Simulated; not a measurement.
# How long does CCSD(T) take for CH2MgS?

CH2MgS has 5 atoms, and is taken here as neutral and with spin multiplicity 3, which need not be its ground state. A run at the CCSD(T)/def2-TZVPP level (133 basis functions) took 1.9 min, on 1 thread of an Arm Neoverse V1.

Neighbour distances: Mg–S 2.42 Å, C–S 1.77 Å, Mg–C 2.69 Å, C–H 1.10 Å. Single points, run with an electronic-structure code. Settings: unrestricted. Each one ran with 1 thread of an Arm Neoverse V1.
- PBE0 (def2-TZVPD, 136 functions; also forces): 8.4 s; energy −637.26848 hartree, dipole 2.71 D
- CCSD(T) (def2-TZVPP, 133 functions; 7 frozen orbitals): 1.9 min; energy −636.73565 hartree, correlation energy −0.55807 hartree

No ratio is drawn from the two times, since the runs differ in settings.

The CCSD(T)/def2-TZVPP run was launched with `dft run input.yaml --threads 1 --pin off --max-ram 2610MiB --events-out events.jsonl --progress --plain --runs-dir runs`.

Times are wall-clock times, each measured once on a shared host, where other jobs can slow it. The program was a development build of December 2026, and later builds may differ in speed. Unless noted, its times include a search for a lower state from other starts. The results hold for the settings shown, and need not be converged.
